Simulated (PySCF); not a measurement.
# C9H10O2: results and run times by method

C9H10O2 (SMILES C=Cc1occc(=O)c1CC) has 21 atoms, and is taken here as neutral and with spin multiplicity 1. A run at the PBE0/6-31G* level (174 basis functions) needed 29 s in PySCF, on 1 thread of an Intel Xeon Platinum 8375C (Ice Lake). Every run below took under a minute.

Neighbour distances: C–O 1.22 to 1.36 Å, C–C 1.33 to 1.53 Å, C–H 1.08 to 1.09 Å. NMR calculation, computed with PySCF 2.14.0 (with in-house routines). Settings: 6-31G* (174 functions); density fitting. ωB97X-D took 53 s on 1 thread of an Intel Xeon Platinum 8375C (Ice Lake). Result: mean C shielding 87.1 ppm, mean H shielding 28.40 ppm, HOMO–LUMO gap 8.64 eV.

The geometry is the same as above. Single point, computed with PySCF 2.14.0 (with in-house routines). Settings: 6-31G* (174 functions); density fitting. PBE0 took 29 s on 1 thread of an Intel Xeon Platinum 8375C (Ice Lake). Result: energy −498.80440 hartree, HOMO–LUMO gap 5.23 eV, dipole 3.82 D.

Times are wall-clock times, each measured once on a host shared with other jobs, which makes it rough. The results hold for the settings shown, and need not be converged.
